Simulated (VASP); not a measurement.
# Re3Ga: results and run times by method

The system is a crystal of composition Re3Ga. A run at the r²SCAN level (4 atoms, 9×9×9 k mesh) needed 3.4 min in VASP, with 1 MPI rank on an Intel Xeon Platinum 8259CL (Cascade Lake). Every run below took under five minutes.

Starting cell: 4 atoms, space group Pm-3m, edges of 3.910 Å, angles of 90°, 14.95 Å³ per atom. Relaxation of cell and atoms, run with VASP 6.6.1. Settings: plane waves to 600 eV with PAW (Ga_d, Re); a 12×12×12 k mesh; no spin polarisation. PBE took 3.5 min with 1 MPI rank on an Intel Xeon. Result: relaxed volume 14.90 Å³/atom, no gap.

Another cell: 4 atoms, space group Pm-3m, edges of 3.904 Å, angles of 90°, 14.88 Å³ per atom. Single point with fields on a grid, run with VASP 6.6.1. Settings: plane waves to 660 eV with PAW (Ga_d, Re); a 9×9×9 k mesh; no spin polarisation. r²SCAN took 3.4 min with 1 MPI rank on an Intel Xeon Platinum 8259CL (Cascade Lake). Result: no gap, pressure −5.2 GPa.

The time of r²SCAN includes a first step with PBE, which took 61 s.

Each step of the r²SCAN run was launched with `mpirun -np 1 vasp_std > vasp.out`.

Each time is the wall time of a single run on a shared host, where other jobs can slow it. Results belong to these settings; their convergence is not shown here.
